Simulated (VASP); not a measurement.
# Na2PH11O8: results and run times by method

The system is a periodic cell of composition Na2PH11O8. A run at the r²SCAN level (44 atoms, 3×3×3 k mesh) finished in 39 min in VASP, with 1 MPI rank on an AMD EPYC 7R13 (Zen 3).

Cell: 44 atoms, space group Pmn2_1, edges of 7.173, 6.439 and 9.310 Å, angles of 90°, 9.77 Å³ per atom. Single points with forces, stress and field gradients, computed with VASP 6.6.1. Settings: plane waves to 520 eV with PAW (H, Na_pv, O, P); a 3×3×3 k mesh; no spin polarisation.

| Method | Gap (eV) | Pressure (GPa) | Largest force (eV/Å) | Wall time | Hardware |
| --- | --- | --- | --- | --- | --- |
| PBE | 5.28 | 0.2 | 0.109 | 9.0 min | 1 MPI rank, Intel Xeon Platinum 8488C (Sapphire Rapids) |
| r²SCAN | 5.78 | −3.2 | 0.706 | 39 min | 1 MPI rank, AMD EPYC 7R13 (Zen 3) |

No cost ratio is given, since the runs differ in hardware and settings. From PBE to r²SCAN the gap goes from 5.28 to 5.78 eV. The time of r²SCAN includes a first step with PBE, which took 9.1 min.

Each step of the r²SCAN run was launched with `mpirun -np 1 vasp_std > vasp.out`.

Each time is the wall time of a single run on a shared host, where other jobs can slow it. Gaps are read on the k mesh, which can miss the band edges. Results belong to these settings; their convergence is not shown here.
